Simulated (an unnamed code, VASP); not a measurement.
# The cost of calculations on ZrTiN2

The system is a crystal of composition ZrTiN2. A run at the HSE06 level (4 atoms, 6×6×4 k mesh) took 65 s in the unnamed code, on one NVIDIA H100 GPU and 2 threads of an AMD EPYC 7R13 (Zen 3).

Cell: 4 atoms, space group P4/mmm, edges of 3.159, 3.159 and 4.460 Å, angles of 90°, 11.12 Å³ per atom. Single points with forces and stress, run with the unnamed code. Settings: no spin polarisation.

| Method | Basis | k mesh | Gap (eV) | Pressure (GPa) | Wall time | Hardware | Notes |
| --- | --- | --- | --- | --- | --- | --- | --- |
| PBE | PAW, 420 eV | 6×6×5 | none | −2.7 | 0.87 s | 2 threads, Arm Neoverse V2 |  |
| r²SCAN | PAW, 500 eV | 5×5×4 | none | −5.0 | 2.1 s | 2 threads, Arm Neoverse V2 | also fields on a grid |
| HSE06 | PAW, 420 eV | 6×6×4 | none | −9.4 | 65 s | 1 × NVIDIA H100 + 2 threads, AMD EPYC 7R13 (Zen 3) | also bands on a path |
| PBE0 | PAW, 420 eV | 6×6×4 | none | −9.5 | 26 s | 1 × NVIDIA H100 + 2 threads, AMD EPYC 7R13 (Zen 3) |  |

No ratio to PBE is drawn for r²SCAN, HSE06 or PBE0, since the runs differ in hardware or settings.

The starting cell is the same as above. Relaxations of cell and atoms, computed with VASP 6.6.1. Settings: no spin polarisation.

| Method | Basis | k mesh | Relaxed volume (Å³/atom) | Gap (eV) |
| --- | --- | --- | --- | --- |
| PBEsol | PAW (N, Ti_sv, Zr_sv), 600 eV | 8×8×6 | 10.71 | none |
| r²SCAN | PAW (N, Ti_sv, Zr_sv), 660 eV | 7×7×5 | 10.96 | none |

The starting cell is the same as at the start above. Relaxations of cell and atoms, computed with the unnamed code. Settings: plane waves to 420 eV with PAW; no spin polarisation.

| Method | k mesh | Relaxed volume (Å³/atom) | Gap (eV) | Wall time | Hardware |
| --- | --- | --- | --- | --- | --- |
| PBE | 14×14×10 | 11.01 | none | 70 s | 1 thread, Intel Xeon Platinum 8259CL (Cascade Lake) |
| HSE06 | 6×6×4 | 10.73 | none | 2.3 min | 1 × NVIDIA H100 + 2 threads, AMD EPYC 7R13 (Zen 3) |

No ratio is drawn from the two times, since the runs differ in hardware and settings.

Each step of the r²SCAN (VASP) run was launched with `mpirun -np 1 vasp_std > vasp.out`.

Each time is the wall time of a single run on a shared host, where other jobs can slow it. Other jobs may have used the GPU too. The times of the unnamed code are those of a development build of December 2026. The results hold for the settings shown, and need not be converged.
